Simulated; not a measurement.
# GaSiH2BrClF at 4 levels of theory: results, times and hardware

GaSiH2BrClF (SMILES F[SiH](Br)[GaH][Cl]) has 7 atoms, and is taken here as neutral and with spin multiplicity 1. A run at the CCSD(T)/def2-SVP level (124 basis functions) needed 12 s, on 2 threads of an Intel Xeon 6975P-C (Granite Rapids).

Neighbour distances include: Si–Br 2.25 Å, Ga–Cl 2.17 Å, Ga–Si 2.41 Å, Si–F 1.63 Å. Single points, run with an electronic-structure code. Each one ran with 2 threads of an Intel Xeon 6975P-C (Granite Rapids).
- PBE0 (def2-TZVPD, 258 functions; also forces): 9.6 s; energy −5349.06837 hartree, HOMO–LUMO gap 5.48 eV, dipole 0.82 D
- MP2 (def2-TZVPP, 239 functions; 29 frozen orbitals): 6.0 s; energy −5345.99281 hartree, correlation energy −1.04611 hartree
- CCSD(T) (def2-SVP, 124 functions; 29 frozen orbitals): 12 s; energy −5344.87249 hartree, correlation energy −0.88614 hartree

No ratio to PBE0/def2-TZVPD is drawn for MP2/def2-TZVPP or CCSD(T)/def2-SVP, since the runs differ in settings.

Another geometry was used too. Neighbour distances include: Si–Br 2.23 Å, Ga–Cl 2.09 Å, Ga–Si 2.40 Å, Si–F 1.62 Å. Single point, run with an electronic-structure code. Settings: def2-SVP (124 functions); no search from other starts. r²SCAN-D4 took 1.4 s on 2 threads of an Intel Xeon 6975P-C (Granite Rapids). Result: energy −5348.91588 hartree, HOMO–LUMO gap 3.95 eV.

The CCSD(T)/def2-SVP run was launched with `dft run input.yaml --threads 2 --pin off --max-ram 4350MiB --events-out events.jsonl --progress --plain --runs-dir runs`.

Times are wall-clock times, each measured once on a shared host, where other jobs can slow it. The times of the program are those of a development build of December 2026. Unless noted, its times include a search for a lower state from other starts. Results belong to these settings; their convergence is not shown here.
